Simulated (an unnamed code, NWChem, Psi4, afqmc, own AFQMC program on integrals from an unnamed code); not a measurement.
Timings for PN: PBE, CCSD(T) and more

PN has 2 atoms, and is taken here with a charge of +1 and with spin multiplicity 2. A run at the CCSD(T)/def2-QZVPP level (127 basis functions) finished in 24 s in the unnamed code, on 4 threads of an Arm Neoverse V1.

Neighbour distances: P–N 1.48 Å. Single points, computed with the unnamed code.

Method          Basis                       Energy (hartree)  Correlation energy (hartree)  Wall time  Hardware                         Notes
PBE             cc-pVDZ (32 functions)      −395.41955        –                             1.2 s      1 thread, Arm Neoverse V1        unrestricted
revPBE          cc-pVDZ (32 functions)      −395.56371        –                             1.2 s      1 thread, Arm Neoverse V1        unrestricted
r²SCAN          cc-pVDZ (32 functions)      −395.57507        –                             2.7 s      1 thread, Arm Neoverse V1        unrestricted
HF              cc-pVDZ (32 functions)      −394.77026        –                             0.60 s     1 thread, Arm Neoverse V1        unrestricted
B3LYP           cc-pVDZ (32 functions)      −395.64748        –                             1.1 s      1 thread, Arm Neoverse V1        unrestricted
PBE0            cc-pVDZ (32 functions)      −395.43429        –                             1.1 s      1 thread, Arm Neoverse V1        unrestricted
ωB97M-V         cc-pVDZ (32 functions)      −395.60165        –                             4.4 s      1 thread, Arm Neoverse V1        unrestricted
B2PLYP          cc-pVDZ (32 functions)      −395.46079        –                             4.1 s      1 thread, Arm Neoverse V1        6 frozen orbitals; unrestricted
MP2             6-31G (22 functions)        −394.83480        −0.20034                      0.45 s     1 thread, Arm Neoverse V1        no frozen orbitals; restricted open-shell; also forces
RPA@PBE         cc-pVDZ (32 functions)      −395.13308        −0.41156                      2.2 s      1 thread, Arm Neoverse V1        6 frozen orbitals; unrestricted
SC-NEVPT2(3,5)  def2-mTZVP (41 functions)   −395.04404        –                             3.6 s      1 thread, AMD EPYC 7B13 (Zen 3)  restricted open-shell
CCSD(T)         cc-pVDZ (32 functions)      −395.02826        −0.25800                      4.0 s      1 thread, Arm Neoverse V1        6 frozen orbitals; unrestricted
CCSD(T)         def2-QZVPP (127 functions)  −395.14049        −0.32408                      24 s       4 threads, Arm Neoverse V1       6 frozen orbitals; unrestricted
CCSDT           cc-pVDZ (32 functions)      −395.04016        −0.26989                      26 s       1 thread, Arm Neoverse V1        no frozen orbitals; unrestricted
CCSDT(Q)        6-31G (22 functions)        −394.84614        −0.21167                      4.5 s      1 thread, Arm Neoverse V1        6 frozen orbitals; restricted open-shell
CCSDTQ          6-31G (22 functions)        −394.84567        −0.21120                      35 s       1 thread, Arm Neoverse V1        6 frozen orbitals; restricted open-shell
full CI         6-31G (22 functions)        −394.84608        –                             24 s       1 thread, Arm Neoverse V1        6 frozen orbitals; restricted open-shell

No ratio to PBE/cc-pVDZ is drawn for the higher levels, because of different hardware or settings or searches for a lower state. ⟨S²⟩ of the unrestricted determinant reaches 1.43, against 0.75 for a pure spin state. The T1 diagnostic reaches 0.094, so coupled cluster is less dependable here than usual.

The geometry is the same as above. Single point, computed with afqmc (an in-house AFQMC program). Settings: 6-31G (22 functions); restricted open-shell; 9 correlated electrons; integrals made beforehand. AFQMC/HF (phaseless, with the HF trial state; statistical error 1.76 millihartree) result: energy −394.83886 hartree.

Another geometry was used too. Neighbour distances: P–N 1.49 Å. Single points, run with Psi4 1.11. Settings: aug-cc-pVTZ (96 functions); unrestricted.

Method      Energy (hartree)  Correlation energy (hartree)  Notes
PBE         −395.45182        –                             also forces
TPSS        −395.69962        –                             also forces
M06-2X      −395.62201        –                             also forces
DSD-PBEP86  −395.27812        –                             6 frozen orbitals; density fitting for correlation
MP2         −395.04561        −0.24005                      6 frozen orbitals
MP3         −395.06564        −0.26009                      6 frozen orbitals

With matching settings and hardware, M06-2X took about as long as TPSS. No ratio to TPSS is drawn for DSD-PBEP86, MP2 or MP3, since the runs differ in hardware or settings. ⟨S²⟩ of the unrestricted determinant reaches 1.47, against 0.75 for a pure spin state.

The geometry is the same as just above. Single points, computed with NWChem 7.3.0. Settings: unrestricted.

Method  Basis                       Energy (hartree)  Correlation energy (hartree)  Notes
PBE     aug-cc-pVTZ (96 functions)  −395.45182        –
r²SCAN  aug-cc-pVTZ (96 functions)  −395.60846        –
HF      aug-cc-pVTZ (96 functions)  −394.80556        –
PBE0    aug-cc-pVTZ (96 functions)  −395.46616        –
B2PLYP  aug-cc-pVTZ (96 functions)  −395.50966        –                             6 frozen orbitals
MP2     aug-cc-pVTZ (96 functions)  −395.04561        −0.24005                      6 frozen orbitals
CCSD    jorge-TZP (71 functions)    −395.08964        −0.28949                      6 frozen orbitals

⟨S²⟩ of the unrestricted determinant reaches 1.48, against 0.75 for a pure spin state.

The CCSD(T)/def2-QZVPP run was launched with:
    dft run in.yaml --threads 4 --pin off --events-out ev --progress --plain --max-ram 9574MiB

Times are wall-clock times, each measured once on a shared host, where other jobs can slow it. The times of the unnamed code are those of a development build of December 2026. Unless noted, its times include a search for a lower state from other starts. The results hold for the settings shown, and need not be converged.
